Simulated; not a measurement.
# The cost of calculations on CH3AlCl

CH3AlCl has 6 atoms, and is taken here with a charge of +1 and with spin multiplicity 1. A run at the r²SCAN-D4/def2-SVP level (65 basis functions) needed 0.82 s, on 1 thread of an Intel Xeon 6975P-C (Granite Rapids).

Neighbour distances: Al–Cl 2.13 Å, Al–C 1.88 Å, Cl–H 1.29 Å, C–H 1.10 Å. Single points, run with an electronic-structure code. Each run used 1 thread of an Intel Xeon 6975P-C (Granite Rapids).

| Method | Basis | Energy (hartree) | HOMO–LUMO gap (eV) | Wall time | Notes |
| --- | --- | --- | --- | --- | --- |
| r²SCAN-D4 | def2-SVP (65 functions) | −741.77828 | 1.04 | 0.82 s | no search from other starts |
| HF | STO-3G (26 functions) | −732.37004 | – | 0.08 s |  |

No cost ratio is given, since the runs differ in settings.

The r²SCAN-D4/def2-SVP run was launched with `dft run input.yaml --threads 1 --pin off --max-ram 2610MiB --events-out events.jsonl --progress --plain --runs-dir runs`.

Each time is the wall time of a single run on a host shared with other jobs, which makes it rough. The program was a development build of December 2026, and later builds may differ in speed. Unless noted, its times include a search for a lower state from other starts. Results belong to these settings; their convergence is not shown here.
